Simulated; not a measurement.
# The cost of calculations on C4H6B2N2

C4H6B2N2 (SMILES Bc1cnc(B)nc1) has 14 atoms, and is taken here as neutral and with spin multiplicity 1. A run at the CCSD(T)/def2-SVP level (142 basis functions) finished in 1.7 min, on 2 threads of an AMD EPYC (Zen 3). Every run below took under five minutes.

Neighbour distances include: C–N 1.33 to 1.35 Å, C–C 1.41 Å, B–C 1.54 to 1.57 Å, C–H 1.10 Å. Single points, computed with an electronic-structure code. Hardware for each run: 2 threads of an AMD EPYC (Zen 3).

| Method | Basis | Energy (hartree) | Correlation energy (hartree) | Wall time | Notes |
| --- | --- | --- | --- | --- | --- |
| MP2 | def2-TZVPP (332 functions) | −314.49796 | −1.19133 | 43 s | 8 frozen orbitals |
| CCSD(T) | def2-SVP (142 functions) | −314.03252 | −1.07413 | 1.7 min | 8 frozen orbitals |

No ratio is drawn from the two times, since the runs differ in settings.

Another geometry was used too. Neighbour distances include: C–N 1.32 to 1.34 Å, C–C 1.40 to 1.41 Å, B–C 1.55 to 1.57 Å, C–H 1.08 Å. Single point, run with an electronic-structure code. Settings: def2-SVP (142 functions); no search from other starts. r²SCAN-D4 took 7.2 s on 2 threads of an AMD EPYC (Zen 3). Result: energy −314.75097 hartree, HOMO–LUMO gap 1.99 eV.

The CCSD(T)/def2-SVP run was launched with `dft run input.yaml --threads 2 --pin off --max-ram 5220MiB --events-out events.jsonl --progress --plain --runs-dir runs`.

Each time is the wall time of a single run on a host shared with other jobs, which makes it rough. The times of the program are those of a development build of December 2026. Unless noted, its times include a search for a lower state from other starts. Results belong to these settings; their convergence is not shown here.
